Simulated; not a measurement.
# C3H5BrGeN2: results and run times by method

C3H5BrGeN2 (SMILES [GeH3][c]1ncc(Br)[nH]1) has 12 atoms, and is taken here as neutral and with spin multiplicity 1. A run at the r²SCAN-D4/def2-SVP level (159 basis functions) finished in 6.3 s, on 2 threads of an Intel Xeon at 2.5 GHz (Skylake/Cascade Lake). Every run below took under ten seconds.

Neighbour distances include: C–Br 1.88 Å, Ge–C 1.93 Å, C–N 1.31 to 1.37 Å, C–C 1.37 Å. Single points, run with an electronic-structure code. Each run used 2 threads of an Intel Xeon at 2.5 GHz (Skylake/Cascade Lake).
- r²SCAN-D4 (def2-SVP, 159 functions; no search from other starts): 6.3 s; energy −4877.09459 hartree, HOMO–LUMO gap 5.07 eV
- HF (STO-3G, 66 functions): 1.9 s; energy −4819.03432 hartree

No cost ratio is given, since the runs differ in settings.

The r²SCAN-D4/def2-SVP run was launched with `dft run input.yaml --threads 2 --pin off --max-ram 5220MiB --events-out events.jsonl --progress --plain --runs-dir runs`.

Each time is the wall time of a single run on a shared host, where other jobs can slow it. The program was a development build of December 2026, and later builds may differ in speed. Unless noted, its times include a search for a lower state from other starts. The results hold for the settings shown, and need not be converged.
